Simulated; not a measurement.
# InGaGeH3Cl: results and run times by method

InGaGeH3Cl has 7 atoms, and is taken here as neutral and with spin multiplicity 1. A run at the r²SCAN-D4/def2-SVP level (123 basis functions) finished in 2.9 s, on 2 threads of an Intel Xeon Platinum 8488C (Sapphire Rapids). Every run below took under ten seconds.

Neighbour distances: In–Cl 2.82 Å, Ge–Cl 2.40 Å, Ga–Cl 2.57 Å. No bond of normal length joins InGaGeCl, H, H and H, which come within 2.02 Å. Single points, run with an electronic-structure code. Hardware for each run: 2 threads of an Intel Xeon Platinum 8488C (Sapphire Rapids).
- r²SCAN-D4 (def2-SVP, 123 functions; no search from other starts; core potential): 2.9 s; energy −4653.37174 hartree, HOMO–LUMO gap 2.83 eV
- HF (STO-3G, 75 functions): 7.8 s; energy −10091.58116 hartree

No ratio is drawn from the two times, since the runs differ in settings.

The r²SCAN-D4/def2-SVP run was launched with `dft run input.yaml --threads 2 --pin off --max-ram 4350MiB --events-out events.jsonl --progress --plain --runs-dir runs`.

Times are wall-clock times, each measured once on a host shared with other jobs, which makes it rough. The times of the program are those of a development build of December 2026. Unless noted, its times include a search for a lower state from other starts. The results hold for the settings shown, and need not be converged.
